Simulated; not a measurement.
# C3H13AlOSi at 8 levels of theory: results, times and hardware

C3H13AlOSi has 19 atoms, and is taken here as neutral and with spin multiplicity 1. A run at the CCSD(T)/def2-TZVPP level needed 5.4 min, on 8 threads of an Intel Xeon 6975P-C (Granite Rapids). Every run below took under ten minutes.

Neighbour distances include: Si–O 1.71 Å, Al–O 2.04 Å, Al–C 1.97 to 1.98 Å, Si–H 1.48 to 1.49 Å. Single points, computed with an electronic-structure code. Settings: def2-TZVPP. Each one ran with 8 threads of an Intel Xeon 6975P-C (Granite Rapids).

| Method | Energy (hartree) | Dipole (D) | Wall time | Notes |
| --- | --- | --- | --- | --- |
| PBE-D4 | −728.90998 | 4.09 | 1.8 s | also forces |
| r²SCAN-D4 | −729.29223 | 4.19 | 3.1 s | also forces |
| B3LYP-D4 | −729.54199 | 4.27 | 4.2 s | also forces |
| PBE0-D4 | −728.99246 | 4.22 | 4.2 s | also forces |
| ωB97M-V | −729.30703 | 4.27 | 7.9 s | also forces |
| B2PLYP | −729.04781 | – | 5.2 s |  |
| MP2 | −728.06710 | – | 4.3 s |  |
| CCSD(T) | −728.18046 | – | 5.4 min |  |

At the same numerical settings on the same kind of machine, r²SCAN-D4 took about 1.7 times as long as PBE-D4, and ωB97M-V about 4.3 times. No ratio to PBE-D4 is drawn for B2PLYP, MP2 or CCSD(T), since the runs differ in settings.

The CCSD(T) run was launched with `dft run input.yaml --threads 8 --pin off --max-ram 18432MiB --backend cpu --events-out ev --progress --plain --runs-dir out`.

Each time is the wall time of a single run on a host shared with other jobs, which makes it rough. The times of the program are those of a development build of December 2026. Unless noted, its times include a search for a lower state from other starts. Results belong to these settings; their convergence is not shown here.
